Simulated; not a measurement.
# How long does HSE06 take for Zn36HO36?

The system is a supercell of composition Zn36HO36 with a charge of −1 per cell. A run at the HSE06 level (73 atoms, 1×1×1 k mesh) took 4.5 min, on 8 threads of an AMD EPYC (Zen 3), building on an earlier run.

Cell: 73 atoms, edges of 9.840, 9.840 and 10.588 Å, angles of 90°, 90° and 120°, 12.16 Å³ per atom. Single points with forces, run with an electronic-structure code. Settings: no spin polarisation. Each run used 8 threads of an AMD EPYC (Zen 3).
- PBE (plane waves to 420 eV with PAW (an earlier set); 2×2×2 shifted mesh; started from an earlier run; also populations and analysis of states): 2.4 min; gap 0.65 eV, largest force 0.504 eV/Å
- r²SCAN (plane waves to 500 eV with PAW (an earlier set); 2×2×2 shifted mesh): 2.8 min; gap 0.79 eV, largest force 0.688 eV/Å
- HSE06 (plane waves to 420 eV with PAW (an earlier set); 1×1×1 mesh; started from an earlier run; also populations and analysis of states): 4.5 min; gap 1.59 eV, largest force 0.396 eV/Å

No ratio to PBE is drawn for r²SCAN or HSE06, since the runs differ in settings.

The HSE06 run was launched with `dft run input.yaml --threads 8 --pin off --max-ram 19783MiB --backend cpu --events-out ev --progress --plain --runs-dir out`.

Each time is the wall time of a single run on a shared host, where other jobs can slow it. The times of the program are those of a development build of December 2026. Gaps lie between the cell's highest filled and lowest empty level on the k mesh. The 1×1×1 mesh is coarse, and a denser one would cost more. Results belong to these settings; their convergence is not shown here.
